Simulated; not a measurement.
# C4H2BrClS: results and run times by method

C4H2BrClS (SMILES Clc1cc(Br)cs1) has 9 atoms, and is taken here as neutral and with spin multiplicity 1. A run at the CCSD(T)/def2-SVP level (134 basis functions) took 33 s, on 2 threads of an Arm Neoverse V2. Every run below took under a minute.

Neighbour distances include: C–Br 1.89 Å, C–Cl 1.72 Å, C–S 1.73 to 1.74 Å, C–C 1.37 to 1.43 Å. Single points, computed with an electronic-structure code. Each one ran with 2 threads of an Arm Neoverse V2.

| Method | Basis | Energy (hartree) | Correlation energy (hartree) | Wall time | Notes |
| --- | --- | --- | --- | --- | --- |
| MP2 | def2-TZVPP (284 functions) | −3583.39618 | −1.26878 | 13 s | 23 frozen orbitals |
| CCSD(T) | def2-SVP (134 functions) | −3582.43119 | −1.09159 | 33 s | 23 frozen orbitals |

No ratio is drawn from the two times, since the runs differ in settings.

Another geometry was used too. Neighbour distances include: C–Br 1.89 Å, C–Cl 1.71 Å, C–S 1.72 to 1.74 Å, C–C 1.36 to 1.41 Å. Single point, run with an electronic-structure code. Settings: def2-SVP (134 functions); no search from other starts. r²SCAN-D4 took 2.9 s on 2 threads of an Arm Neoverse V2. Result: energy −3585.31513 hartree, HOMO–LUMO gap 4.35 eV.

The CCSD(T)/def2-SVP run was launched with `dft run input.yaml --threads 2 --pin off --max-ram 5220MiB --events-out events.jsonl --progress --plain --runs-dir runs`.

Times are wall-clock times, each measured once on a host shared with other jobs, which makes it rough. The times of the program are those of a development build of December 2026. Unless noted, its times include a search for a lower state from other starts. The results hold for the settings shown, and need not be converged.
